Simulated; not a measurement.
# BSiH4O at 2 levels of theory: results, times and hardware

BSiH4O has 7 atoms, and is taken here with a charge of −1 and with spin multiplicity 1. A geometry optimisation at the PBE0-D4/def2-TZVPD level (156 basis functions) took 54 s, on 2 threads of an Arm Neoverse V2. Every run below took under a minute.

Neighbour distances at the start: Si–O 1.71 Å, B–O 1.41 Å, Si–H 1.52 Å, B–H 1.28 Å. Geometry optimisation, run with an electronic-structure code. Settings: def2-TZVPD (156 functions). PBE0-D4 took 54 s on 2 threads of an Arm Neoverse V2. Result: energy −391.77219 hartree.

Neighbour distances at the start: Si–O 1.78 Å, B–O 1.31 Å, Si–H 1.42 to 1.55 Å, B–H 1.22 Å. Geometry optimisation, computed with an electronic-structure code. Settings: def2-SVPD (99 functions). PBE-D4 took 18 s on 2 threads of an Arm Neoverse V2. Result: energy −391.51552 hartree.

The PBE0-D4/def2-TZVPD run was launched with `dft run in.yaml --threads 2 --pin off --events-out ev --progress --plain --max-ram 4352MiB`.

Times are wall-clock times, each measured once on a host shared with other jobs, which makes it rough. The times of the program are those of a development build of December 2026. Unless noted, its times include a search for a lower state from other starts. Results belong to these settings; their convergence is not shown here.
